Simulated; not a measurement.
# How long does PBE0 take for Ga10Sb10H28?

Ga10Sb10H28 has 48 atoms, and is taken here with a charge of −1 and with spin multiplicity 2. A run at the PBE0-D4/def2-TZVP level (1148 basis functions) took 36 s, on one NVIDIA H100 GPU and 11 threads of an AMD EPYC 7R13 (Zen 3). Every run below took under a minute.

Neighbour distances: Ga–Sb 2.64 to 2.73 Å, Sb–H 1.72 Å, Ga–H 1.57 to 1.59 Å. Single points, computed with an electronic-structure code. Settings: def2-TZVP (1148 functions); unrestricted; no search from other starts; density fitting; core potential. Hardware for each run: one NVIDIA H100 GPU and 11 threads of an AMD EPYC 7R13 (Zen 3).

| Method | Energy (hartree) | Wall time | Notes |
| --- | --- | --- | --- |
| PBE-D4 | −21665.48732 | 20 s | started from an earlier run |
| PBE0-D4 | −21666.02473 | 36 s |  |

No ratio is drawn from the two times, since the runs differ in settings.

The PBE0-D4 run was launched with `dft run in.yaml --threads 11 --pin off --events-out ev --progress --plain --max-ram 174080MiB --backend cuda --devices 0, --max-vram 75GiB`.

Times are wall-clock times, each measured once on a host shared with other jobs, which makes it rough. The program was a development build of December 2026, and later builds may differ in speed. Results belong to these settings; their convergence is not shown here.
